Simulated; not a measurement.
# Al36CN35H at 3 levels of theory: results, times and hardware

The system is a supercell of composition Al36CN35H. A run at the HSE06 level (73 atoms, 1×1×1 shifted k mesh) finished in 77 s, on 8 threads of an Arm Neoverse V2, building on an earlier run. Every run below took under five minutes.

Cell: 73 atoms, edges of 9.389, 9.389 and 10.035 Å, angles of 90°, 90° and 120°, 10.49 Å³ per atom. Single points with forces, computed with an electronic-structure code. Settings: no spin polarisation. Each one ran with 8 threads of an Arm Neoverse V2.
- PBE (plane waves to 420 eV with PAW (an earlier set); 2×2×2 shifted mesh; started from an earlier run; also populations and analysis of states): 25 s; gap 4.63 eV, largest force 0.086 eV/Å
- r²SCAN (plane waves to 500 eV with PAW (an earlier set); 1×1×1 shifted mesh): 9.1 s; gap 5.59 eV, largest force 0.344 eV/Å
- HSE06 (plane waves to 420 eV with PAW (an earlier set); 1×1×1 shifted mesh; started from an earlier run; also populations and analysis of states): 77 s; gap 6.25 eV, largest force 0.261 eV/Å

No ratio to PBE is drawn for r²SCAN or HSE06, since the runs differ in settings.

The HSE06 run was launched with `dft run input.yaml --threads 8 --pin off --max-ram 19783MiB --backend cpu --events-out ev --progress --plain --runs-dir out`.

Each time is the wall time of a single run on a shared host, where other jobs can slow it. The program was a development build of December 2026, and later builds may differ in speed. Gaps lie between the cell's highest filled and lowest empty level on the k mesh. The 1×1×1 mesh is coarse, and a denser one would cost more. Results belong to these settings; their convergence is not shown here.
